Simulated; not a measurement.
# How long does r²SCAN take for Ba2SrI6?

The system is a crystal of composition Ba2SrI6. A relaxation of cell and atoms at the r²SCAN+rVV10 level (9 atoms, 6×6×6 k mesh) took 2.9 min, on 4 threads of an Arm Neoverse V1. Every run below took under five minutes.

Starting cell: 9 atoms, space group P-62m, edges of 9.005, 9.005 and 4.921 Å, angles of 90°, 90° and 120°, 38.40 Å³ per atom. Relaxation of cell and atoms, run with an electronic-structure code. Settings: plane waves to 500 eV with PAW; a 6×6×6 k mesh; no spin polarisation. r²SCAN+rVV10 took 2.9 min on 4 threads of an Arm Neoverse V1. Result: relaxed volume 39.78 Å³/atom, gap 3.18 eV.

Starting cell: 9 atoms, space group P-62m, edges of 9.228, 9.228 and 5.037 Å, angles of 90°, 90° and 120°, 41.28 Å³ per atom. Relaxation of cell and atoms, computed with an electronic-structure code. Settings: plane waves to 420 eV with PAW; a 6×6×4 k mesh; no spin polarisation. PBEsol took 76 s on 4 threads of an Arm Neoverse V1. Result: relaxed volume 38.40 Å³/atom, gap 2.67 eV.

The r²SCAN+rVV10 run was launched with `dft run input.yaml --threads 4 --pin off --max-ram 4608MiB --backend cpu --events-out ev --progress --plain --runs-dir out`.

Times are wall-clock times, each measured once on a host shared with other jobs, which makes it rough. The program was a development build of December 2026, and later builds may differ in speed. Gaps are read on the k mesh, which can miss the band edges. Results belong to these settings; their convergence is not shown here.
